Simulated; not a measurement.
# How long does r²SCAN take for C6H4BrNO?

C6H4BrNO (SMILES O=Cc1cnccc1Br) has 13 atoms, and is taken here as neutral and with spin multiplicity 1. A run at the r²SCAN-D4/def2-SVP level (164 basis functions) needed 7.8 s, on 2 threads of an Intel Xeon at 2.5 GHz (Skylake/Cascade Lake). Every run below took under ten seconds.

Neighbour distances include: C–Br 1.89 Å, C–O 1.20 Å, C–N 1.31 to 1.32 Å, C–C 1.39 to 1.47 Å. Single points, computed with an electronic-structure code. Hardware for each run: 2 threads of an Intel Xeon at 2.5 GHz (Skylake/Cascade Lake).
- r²SCAN-D4 (def2-SVP, 164 functions; no search from other starts): 7.8 s; energy −2934.37296 hartree, HOMO–LUMO gap 2.98 eV
- HF (STO-3G, 62 functions): 1.8 s; energy −2898.95144 hartree

No ratio is drawn from the two times, since the runs differ in settings.

The r²SCAN-D4/def2-SVP run was launched with `dft run input.yaml --threads 2 --pin off --max-ram 5220MiB --events-out events.jsonl --progress --plain --runs-dir runs`.

Times are wall-clock times, each measured once on a shared host, where other jobs can slow it. The program was a development build of December 2026, and later builds may differ in speed. Unless noted, its times include a search for a lower state from other starts. Results belong to these settings; their convergence is not shown here.
